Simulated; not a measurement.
# CH10ClPSi3 at 3 levels of theory: results, times and hardware

CH10ClPSi3 (SMILES C[SiH2]P([SiH3])[SiH2]Cl) has 16 atoms, and is taken here as neutral and with spin multiplicity 1. A run at the CCSD(T)/def2-SVP level (154 basis functions) needed 25 s, on 4 threads of an Arm Neoverse V1. Every run below took under a minute.

Neighbour distances include: Si–Cl 2.09 Å, Si–P 2.25 to 2.28 Å, Si–C 1.87 Å, Si–H 1.49 to 1.50 Å. Single points, computed with an electronic-structure code. Each run used 4 threads of an Arm Neoverse V1.

| Method | Basis | Energy (hartree) | Correlation energy (hartree) | Wall time | Notes |
| --- | --- | --- | --- | --- | --- |
| MP2 | def2-TZVPP (381 functions) | −1711.78818 | −0.90484 | 13 s | 26 frozen orbitals |
| CCSD(T) | def2-SVP (154 functions) | −1711.07349 | −0.82038 | 25 s | 26 frozen orbitals |

No cost ratio is given, since the runs differ in settings.

Another geometry was used too. Neighbour distances include: Si–Cl 2.01 Å, Si–P 2.22 to 2.25 Å, Si–C 1.90 Å, Si–H 1.46 to 1.47 Å. Single point, run with an electronic-structure code. Settings: def2-SVP (154 functions); no search from other starts. r²SCAN-D4 took 2.5 s on 4 threads of an Arm Neoverse V1. Result: energy −1713.51838 hartree.

The CCSD(T)/def2-SVP run was launched with `dft run input.yaml --threads 4 --pin off --max-ram 7830MiB --events-out events.jsonl --progress --plain --runs-dir runs`.

Times are wall-clock times, each measured once on a shared host, where other jobs can slow it. The program was a development build of December 2026, and later builds may differ in speed. Unless noted, its times include a search for a lower state from other starts. The results hold for the settings shown, and need not be converged.
